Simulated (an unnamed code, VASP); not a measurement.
What PBE and HSE06 cost for CdClF

The system is a slab of composition CdClF. A run at the HSE06 level (3 atoms, 6×6×1 k mesh) took 63 s in the unnamed code, on 4 threads of an AMD EPYC 9R45 (Zen 5).

Cell: 3 atoms, edges of 3.662, 3.662 and 28.902 Å, angles of 90°, 90° and 120°. Single points with forces, stress and bands on a path, run with the unnamed code. Settings: no spin polarisation. Each run used 4 threads of an AMD EPYC 9R45 (Zen 5).

Method  Basis        k mesh   Gap (eV)  Largest force (eV/Å)  Wall time  Notes
PBE     PAW, 420 eV  12×12×1  3.21      0.235                 3.5 s      also fields on a grid
r²SCAN  PAW, 500 eV  12×12×1  3.77      0.005                 5.2 s      also fields on a grid
HF      PAW, 420 eV  6×6×1    11.34     0.341                 89 s
HSE06   PAW, 420 eV  6×6×1    4.61      0.048                 63 s       also fields on a grid
PBE0    PAW, 420 eV  6×6×1    5.36      0.049                 63 s

With matching settings and hardware, PBE0 took about 0.71 times as long as HF. A ratio under one can come from fewer iterations or a quieter host. No ratio to HF is drawn for HSE06, since the runs differ in settings.

The cell is the same as above. Single points with forces and stress, run with VASP 6.6.1. Settings: plane waves to 520 eV with PAW (Cd, Cl, F); no spin polarisation.

Method   k mesh   Gap (eV)  Largest force (eV/Å)  Hardware                      Notes
PBE      12×12×1  3.19      0.293                 1 MPI rank, AMD EPYC (Zen 5)
r²SCAN   12×12×1  3.75      0.065                 1 MPI rank, Intel Xeon
r²SCANh  6×6×1    4.54      0.012                 1 MPI rank, Intel Xeon        also fields on a grid

From PBE to r²SCAN the gap goes from 3.19 to 3.75 eV.

The starting cell is the same as above. Relaxation of the atoms and part of the cell, computed with the unnamed code. Settings: plane waves to 420 eV with PAW; a 6×6×1 k mesh; no spin polarisation. HSE06 took 3.0 min on 4 threads of an AMD EPYC 9R45 (Zen 5). Result: gap 4.67 eV.

Another structure of this composition, at the start: 3 atoms, edges of 3.714, 3.714 and 28.902 Å, angles of 90°, 90° and 120°. Relaxations of the atoms and part of the cell, computed with the unnamed code. Settings: a 12×12×1 k mesh; no spin polarisation. Each one ran with 4 threads of an AMD EPYC 9R45 (Zen 5).

Method  Basis        Gap (eV)  Wall time
PBEsol  PAW, 420 eV  3.22      10 s
r²SCAN  PAW, 500 eV  3.77      19 s

No cost ratio is given, since the runs differ in settings.

The HSE06 (single point) run was launched with:
    dft run input.yaml --threads 4 --pin off --max-ram 5529MiB --backend cpu --events-out ev --progress --plain --runs-dir out

Times are wall-clock times, each measured once on a shared host, where other jobs can slow it. The unnamed code was a development build of December 2026, and later builds may differ in speed. Gaps lie between the cell's highest filled and lowest empty level on the k mesh. The results hold for the settings shown, and need not be converged.
